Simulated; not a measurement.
# How long does PBE0 take for CH8BNO?

CH8BNO has 12 atoms, and is taken here as neutral and with spin multiplicity 1. A geometry optimisation at the PBE0/6-31G* level (76 basis functions) needed 61 s, on 1 thread of an Arm Neoverse V1.

Neighbour distances at the start include: B–O 1.37 Å, C–N 1.44 Å, B–N 1.47 Å, O–H 0.96 Å. No bond of normal length joins CH6BNO and H2, which come within 2.19 Å. Geometry optimisation, computed with an electronic-structure code. Settings: 6-31G* (76 functions). PBE0 took 61 s on 1 thread of an Arm Neoverse V1. Result: energy −197.55165 hartree, dipole 0.50 D.

Neighbour distances at the start include: B–O 1.37 Å, C–N 1.45 Å, B–N 1.47 Å, O–H 0.97 Å. No bond of normal length joins CH6BNO and H2, which come within 2.23 Å. Geometry optimisation, run with an electronic-structure code. Settings: 6-31G* (76 functions). B3LYP took 44 s on 1 thread of an Intel Xeon Platinum 8488C (Sapphire Rapids). Result: energy −197.80154 hartree, dipole 0.52 D.

The PBE0 run was launched with `dft run input.yaml --threads 1 --pin off --max-ram 2048MiB --backend cpu --events-out ev --progress --plain --runs-dir out`.

Each time is the wall time of a single run on a shared host, where other jobs can slow it. The times of the program are those of a development build of December 2026. Unless noted, its times include a search for a lower state from other starts. Results belong to these settings; their convergence is not shown here.
